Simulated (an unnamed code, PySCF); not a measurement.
# Timings for C3H4F3N: r²SCAN, CCSD(T) and more

C3H4F3N (SMILES CN=CC(F)(F)F) has 11 atoms, and is taken here as neutral and with spin multiplicity 1. A run at the CCSD(T)/def2-SVP level (118 basis functions) took 22 s in the unnamed code, on 2 threads of an Intel Xeon Platinum 8259CL (Cascade Lake).

Neighbour distances: C–F 1.32 to 1.34 Å, C–N 1.26 to 1.43 Å, C–C 1.51 Å, C–H 1.10 to 1.11 Å. Single points, computed with the unnamed code. Each one ran with 2 threads of an Intel Xeon Platinum 8259CL (Cascade Lake).

| Method | Basis | Energy (hartree) | Correlation energy (hartree) | Wall time | Notes |
| --- | --- | --- | --- | --- | --- |
| MP2 | def2-TZVPP (273 functions) | −470.30849 | −1.42543 | 10 s | 7 frozen orbitals |
| CCSD(T) | def2-SVP (118 functions) | −469.49169 | −1.17752 | 22 s | 7 frozen orbitals |

No ratio is drawn from the two times, since the runs differ in settings.

Another geometry was used too. Neighbour distances: C–F 1.33 to 1.35 Å, C–N 1.25 to 1.42 Å, C–C 1.51 Å, C–H 1.09 to 1.10 Å. TDDFT calculation with polarisability, computed with PySCF 2.14.0 (with in-house routines). Settings: def2-SVPD (181 functions); density fitting; PBE0 (6 singlets and 2 triplets). Result: lowest singlet excitation 4.78 eV, HOMO–LUMO gap 6.85 eV.

Neighbour distances: C–F 1.33 to 1.35 Å, C–N 1.25 to 1.42 Å, C–C 1.51 Å, C–H 1.09 to 1.10 Å. Single point, computed with the unnamed code. Settings: def2-SVP (118 functions); no search from other starts. r²SCAN-D4 took 2.0 s on 2 threads of an Intel Xeon Platinum 8259CL (Cascade Lake). Result: energy −470.40544 hartree.

The CCSD(T)/def2-SVP run was launched with `dft run input.yaml --threads 2 --pin off --max-ram 4350MiB --events-out events.jsonl --progress --plain --runs-dir runs`.

Times are wall-clock times, each measured once on a shared host, where other jobs can slow it. The times of the unnamed code are those of a development build of December 2026. Unless noted, its times include a search for a lower state from other starts. The results hold for the settings shown, and need not be converged.
